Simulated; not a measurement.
# Nb8N5: results and run times by method

The system is a crystal of composition Nb8N5. A run at the r²SCAN level (13 atoms, 6×6×4 k mesh) finished in 24 s, on 4 threads of an Intel Xeon 6975P-C (Granite Rapids).

Cell: 13 atoms, space group Cmmm, edges of 5.371, 5.371 and 6.238 Å, angles of 90°, 90° and 110.3°, 12.99 Å³ per atom. Single points with forces, stress, Bader charges and fields on a grid, run with an electronic-structure code. Settings: plane waves to 500 eV with PAW; a 6×6×4 k mesh; no spin polarisation. Each one ran with 4 threads of an Intel Xeon 6975P-C (Granite Rapids).
- LDA: 20 s; no gap, pressure −16.4 GPa, largest force 0.456 eV/Å
- r²SCAN: 24 s; no gap, pressure −6.3 GPa, largest force 0.144 eV/Å

No cost ratio is given, since the runs differ in settings.

The r²SCAN run was launched with `dft run input.yaml --threads 4 --pin off --max-ram 8192MiB --backend cpu --events-out ev --progress --plain --runs-dir out`.

Times are wall-clock times, each measured once on a shared host, where other jobs can slow it. The times of the program are those of a development build of December 2026. The results hold for the settings shown, and need not be converged.
